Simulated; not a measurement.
WH6F: results and run times by method

WH6F has 8 atoms, and is taken here as neutral and with spin multiplicity 2. A geometry optimisation at the B3LYP/def2-SVP level (76 basis functions) took 8.3 s, on 2 threads of an Arm Neoverse V2. Every run below took under a minute.

Neighbour distances at the start: W–H 1.69 to 1.73 Å, F–H 0.92 Å. No bond of normal length joins WH5 and HF, which come within 2.71 Å. Geometry optimisation, run with an electronic-structure code. Settings: def2-SVP (76 functions); unrestricted; core potential. B3LYP took 8.3 s on 2 threads of an Arm Neoverse V2. Result: energy −170.33975 hartree, dipole 1.01 D.

Neighbour distances at the start: W–H 1.70 to 1.74 Å, F–H 0.93 Å. No bond of normal length joins WH5 and HF, which come within 2.55 Å. Geometry optimisation, computed with an electronic-structure code. Settings: def2-SVP (76 functions); unrestricted; core potential. PBE-D4 took 12 s on 2 threads of an Arm Neoverse V1. Result: energy −170.23485 hartree, dipole 3.60 D.

The B3LYP run was launched with:
    dft run input.yaml --threads 2 --pin off --max-ram 3072MiB --backend cpu --events-out ev --progress --plain --runs-dir out

Times are wall-clock times, each measured once on a shared host, where other jobs can slow it. The program was a development build of December 2026, and later builds may differ in speed. Unless noted, its times include a search for a lower state from other starts. Results belong to these settings; their convergence is not shown here.
